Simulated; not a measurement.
How long does r²SCAN take for Eu3Ir4Ge4?

The system is a crystal of composition Eu3Ir4Ge4. A relaxation of cell and atoms at the r²SCAN level (11 atoms, 6×6×6 k mesh) finished in 4.5 min, on 8 threads of an Arm Neoverse V1. Every run below took under five minutes.

Starting cell: 11 atoms, space group I-43m, edges of 6.716 Å, angles of 109.5°, 21.20 Å³ per atom. Relaxations of cell and atoms, run with an electronic-structure code. Further output: populations and fields on a grid. Settings: a 6×6×6 k mesh; spin-polarised.

Method  Basis        Relaxed volume (Å³/atom)  Gap (eV)  Net moment (μB)  Wall time  Hardware
PBE     PAW, 420 eV  20.76                     none      20.33            1.9 min    8 threads, Arm Neoverse V2
PBEsol  PAW, 420 eV  19.95                     none      20.26            2.4 min    8 threads, Arm Neoverse V2
r²SCAN  PAW, 500 eV  20.35                     none      20.35            4.5 min    8 threads, Arm Neoverse V1

No ratio to PBE is drawn for r²SCAN, since the runs differ in hardware and settings.

The r²SCAN run was launched with:
    dft run input.yaml --threads 8 --pin off --max-ram 14336MiB --backend cpu --events-out ev --progress --plain --runs-dir out

Each time is the wall time of a single run on a host shared with other jobs, which makes it rough. The program was a development build of December 2026, and later builds may differ in speed. Some runs may not have reached the lowest state. Results belong to these settings; their convergence is not shown here.
